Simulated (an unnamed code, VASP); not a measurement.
# MgGeP2 at 7 levels of theory: results, times and hardware

The system is a crystal of composition MgGeP2. A run at the G₀W₀@HSE06 level (4 atoms, 4×4×2 k mesh) needed 8.2 min in the unnamed code, on 2 threads of an Arm Neoverse N1.

Cell: 4 atoms, space group P-4m2, edges of 3.852, 3.852 and 5.921 Å, angles of 90°, 21.96 Å³ per atom. Single points, computed with the unnamed code. Settings: no spin polarisation.

| Method | Basis | k mesh | Gap (eV) | Pressure (GPa) | Largest force (eV/Å) | Wall time | Hardware | Notes |
| --- | --- | --- | --- | --- | --- | --- | --- | --- |
| PBE | PAW, 420 eV | 6×6×4 | 0.27 | 1.7 | 0.154 | 3.8 s | 2 threads, Arm Neoverse V1 | also forces, stress and bands on a path |
| r²SCAN | PAW, 500 eV | 4×4×4 | 0.57 | 0.1 | 0.017 | 2.9 s | 4 threads, AMD EPYC 7R43 (Zen 3) | also forces and stress |
| HSE06 | PAW, 420 eV | 4×4×2 | 1.05 | 0.0 | 0.059 | 22 s | 4 threads, Arm Neoverse V1 | also forces, stress and bands on a path |
| G₀W₀@HSE06 | PAW, 420 eV | 4×4×2 | 1.33 | – | – | 8.2 min | 2 threads, Arm Neoverse N1 | 330 empty bands; screening to 140 eV; contour deformation |
| G₀W₀@LDA | PAW, 420 eV | 4×4×2 | 0.69 | – | – | 4.8 min | 2 threads, Arm Neoverse N1 | 330 empty bands; screening to 140 eV; contour deformation |
| G₀W₀@r²SCAN | PAW, 500 eV | 4×4×2 | 1.03 | – | – | 64 s | 1 × NVIDIA H100 + 2 threads, AMD EPYC 7R13 (Zen 3) | 934 empty bands; screening to 260 eV; contour deformation |

No ratio to PBE is drawn for the higher levels, since the runs differ in hardware and settings. The 1.33 eV of G₀W₀@HSE06 is a quasiparticle gap; its starting point has 1.05 eV.

Starting cell: 4 atoms, space group P-4m2, edges of 3.852, 3.852 and 5.922 Å, angles of 90°, 21.96 Å³ per atom. Relaxation of cell and atoms, computed with VASP 6.6.1. Settings: plane waves to 600 eV with PAW (Ge_d, Mg, P); a 4×4×4 k mesh; no spin polarisation. HSE06 result: relaxed volume 21.93 Å³/atom, gap 1.06 eV.

HSE06 includes a first relaxation with PBE.

Starting cell: 4 atoms, space group P-4m2, edges of 3.893, 3.893 and 5.943 Å, angles of 90°, 22.52 Å³ per atom. Relaxations of cell and atoms, run with the unnamed code. Settings: a 6×6×4 k mesh; no spin polarisation. Hardware for each run: 2 threads of an AMD EPYC 9R45 (Zen 5).

| Method | Basis | Relaxed volume (Å³/atom) | Gap (eV) | Wall time | Notes |
| --- | --- | --- | --- | --- | --- |
| LDA | PAW, 420 eV | 21.32 | 0.19 | 6.2 s | also fields on a grid |
| r²SCAN | PAW, 500 eV | 21.96 | 0.57 | 14 s |  |

The G₀W₀@HSE06 run was launched with `dft run input.yaml --threads 2 --pin off --max-ram 3686MiB --backend cpu --events-out ev --progress --plain --runs-dir out`.

Each time is the wall time of a single run on a host shared with other jobs, which makes it rough. Other jobs may have used the GPU too. The times of the unnamed code are those of a development build of December 2026. Gaps are read on the k mesh, which can miss the band edges. Results belong to these settings; their convergence is not shown here.
